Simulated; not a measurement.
# How long does r²SCAN take for RaCl2?

The system is a crystal of composition RaCl2. A run at the r²SCAN level (3 atoms, 8×8×8 k mesh) took 17 s, on 2 threads of an Arm Neoverse V1. Every run below took under a minute.

Cell: 3 atoms, space group I4/mmm, edges of 5.797 Å, angles of 136.5°, 136.5° and 63.1°, 30.34 Å³ per atom. Single points with forces, stress and populations, run with an electronic-structure code. Settings: plane waves to 600 eV with PAW; an 8×8×8 k mesh; no spin polarisation. Hardware for each run: 2 threads of an Arm Neoverse V1.
- LDA: 7.1 s; gap 3.06 eV, pressure −3.8 GPa, largest force 0.058 eV/Å
- PBEsol: 7.4 s; gap 3.17 eV, pressure −2.3 GPa, largest force 0.038 eV/Å
- r²SCAN (also fields on a grid): 17 s; gap 3.75 eV, pressure −0.6 GPa, largest force 0.030 eV/Å

No ratio to LDA is drawn for r²SCAN, since the runs differ in settings. From LDA to r²SCAN the gap goes from 3.06 to 3.75 eV.

The r²SCAN run was launched with `dft run input.yaml --threads 2 --pin off --max-ram 3072MiB --backend cpu --events-out ev --progress --plain --runs-dir out`.

Times are wall-clock times, each measured once on a shared host, where other jobs can slow it. The times of the program are those of a development build of December 2026. Gaps are read on the k mesh, which can miss the band edges. Results belong to these settings; their convergence is not shown here.
